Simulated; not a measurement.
# Timings for CH7GaSZn: HF and r²SCAN

CH7GaSZn has 11 atoms, and is taken here as neutral and with spin multiplicity 1. A run at the r²SCAN-D4/def2-SVP level (130 basis functions) finished in 3.6 s, on 2 threads of an Arm Neoverse V1. Every run below took under ten seconds.

Neighbour distances include: Zn–Ga 2.86 Å, Ga–S 2.32 Å, Zn–S 2.42 Å, C–S 1.84 Å. Single points, computed with an electronic-structure code. Each run used 2 threads of an Arm Neoverse V1.
- r²SCAN-D4 (def2-SVP, 130 functions; no search from other starts): 3.6 s; energy −4144.03485 hartree
- HF (STO-3G, 57 functions): 6.0 s; energy −4092.71567 hartree

No ratio is drawn from the two times, since the runs differ in settings.

The r²SCAN-D4/def2-SVP run was launched with `dft run input.yaml --threads 2 --pin off --max-ram 4350MiB --events-out events.jsonl --progress --plain --runs-dir runs`.

Each time is the wall time of a single run on a host shared with other jobs, which makes it rough. The program was a development build of December 2026, and later builds may differ in speed. Unless noted, its times include a search for a lower state from other starts. The results hold for the settings shown, and need not be converged.
